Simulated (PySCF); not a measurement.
# PNH5 at 4 levels of theory: results, times and hardware

PNH5 (SMILES N[PH3+]) has 7 atoms, and is taken here with a charge of +1 and with spin multiplicity 1. A run at the CCSD(T)/ma-def2-TZVP level (106 basis functions) needed 21 s in PySCF, on 1 thread of an Arm Neoverse V2. Every run below took under a minute.

Neighbour distances: P–N 1.63 Å, P–H 1.41 to 1.42 Å, N–H 1.02 Å. Single points, run with PySCF 2.14.0 (with in-house routines).
- HF (ma-def2-TZVP, 106 functions; density fitting): 0.31 s on 1 thread of an Arm Neoverse V2; energy −397.89346 hartree, HOMO–LUMO gap 14.89 eV
- ωB97X-D3(BJ) (def2-TZVP, 98 functions; density fitting): 1.4 s on 1 thread of an Arm Neoverse V1; energy −398.91883 hartree, HOMO–LUMO gap 13.07 eV
- MP2 (ma-def2-TZVP, 106 functions; 6 frozen orbitals): 1.5 s on 1 thread of an Arm Neoverse V2; energy −398.24572 hartree, correlation energy −0.35223 hartree
- CCSD(T) (ma-def2-TZVP, 106 functions; 6 frozen orbitals): 21 s on 1 thread of an Arm Neoverse V2; energy −398.29131 hartree, correlation energy −0.39783 hartree

No ratio to HF/ma-def2-TZVP is drawn for ωB97X-D3(BJ)/def2-TZVP, MP2/ma-def2-TZVP or CCSD(T)/ma-def2-TZVP, since the runs differ in hardware or settings. MP2/ma-def2-TZVP gives 89 % of the correlation energy of CCSD(T)/ma-def2-TZVP.

Each time is the wall time of a single run on a host shared with other jobs, which makes it rough. Results belong to these settings; their convergence is not shown here.
